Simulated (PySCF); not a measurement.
# Timings for C8H20Si: ωB97X-D and PBE0

C8H20Si (SMILES CC(C)[Si](C)(C)C(C)C) has 29 atoms, and is taken here as neutral and with spin multiplicity 1. An NMR calculation at the PBE0/pcSseg-1 level (260 basis functions) took 49 s in PySCF, on 2 threads of an Intel Xeon 6975P-C (Granite Rapids). Every run below took under a minute.

Neighbour distances: Si–C 1.89 to 1.90 Å, C–C 1.53 Å, C–H 1.10 to 1.11 Å. NMR calculations, computed with PySCF 2.14.0 (with in-house routines). Settings: pcSseg-1 (260 functions); density fitting. Hardware for each run: 2 threads of an Intel Xeon 6975P-C (Granite Rapids).

| Method | Mean C shielding (ppm) | Mean H shielding (ppm) | HOMO–LUMO gap (eV) | Wall time | Notes |
| --- | --- | --- | --- | --- | --- |
| PBE0 | 174.1 | 30.68 | 8.40 | 49 s | also field gradients and fields on a grid |
| ωB97X-D | 174.4 | 30.81 | 12.01 | 40 s |  |

No cost ratio is given, since the runs differ in settings.

Times are wall-clock times, each measured once on a shared host, where other jobs can slow it. The results hold for the settings shown, and need not be converged.
